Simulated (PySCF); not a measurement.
# How long does PBE0 take for BPHF5?

BPHF5 has 8 atoms, and is taken here as neutral and with spin multiplicity 1. An NMR calculation at the PBE0/pcSseg-1 level (131 basis functions) needed 8.1 s in PySCF, on 1 thread of an Arm Neoverse V1. Every run below took under a minute.

Neighbour distances: P–F 1.60 Å, B–F 1.31 to 1.32 Å, P–H 1.44 Å. No bond of normal length joins PHF2 and BF3, which come within 2.93 Å. NMR calculations, run with PySCF 2.14.0 (with in-house routines). Settings: density fitting. Hardware for each run: 1 thread of an Arm Neoverse V1.

| Method | Basis | Mean H shielding (ppm) | HOMO–LUMO gap (eV) | Wall time | Notes |
| --- | --- | --- | --- | --- | --- |
| KT3 | pcSseg-2 (273 functions) | 23.26 | 5.36 | 37 s |  |
| PBE0 | pcSseg-1 (131 functions) | 22.90 | 7.90 | 8.1 s | continuum solvent, water |

No cost ratio is given, since the runs differ in settings.

Times are wall-clock times, each measured once on a host shared with other jobs, which makes it rough. The results hold for the settings shown, and need not be converged.
